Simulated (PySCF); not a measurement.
# C3H4N: results and run times by method

C3H4N has 8 atoms, and is taken here with a charge of −1 and with spin multiplicity 3, which need not be its ground state. A run at the ωB97X-D3(BJ)/ma-def2-TZVP level (164 basis functions) needed 7.8 s in PySCF, on 1 thread of an Intel Xeon 6975P-C (Granite Rapids).

Neighbour distances: C–N 1.17 Å, C–C 1.39 to 1.49 Å, C–H 1.09 to 1.10 Å. Single points, computed with PySCF 2.14.0 (with in-house routines). Settings: ma-def2-TZVP (164 functions); unrestricted; density fitting. Each one ran with 1 thread of an Intel Xeon 6975P-C (Granite Rapids).

| Method | Energy (hartree) | Wall time |
| --- | --- | --- |
| M06-L | −171.42294 | 23 s |
| ωB97X-D3(BJ) | −171.51921 | 7.8 s |

No cost ratio is given, since the runs differ in settings. The highest filled level lies above zero in at least one run, where the extra charge is then held only by the finite basis.

Times are wall-clock times, each measured once on a host shared with other jobs, which makes it rough. Results belong to these settings; their convergence is not shown here.
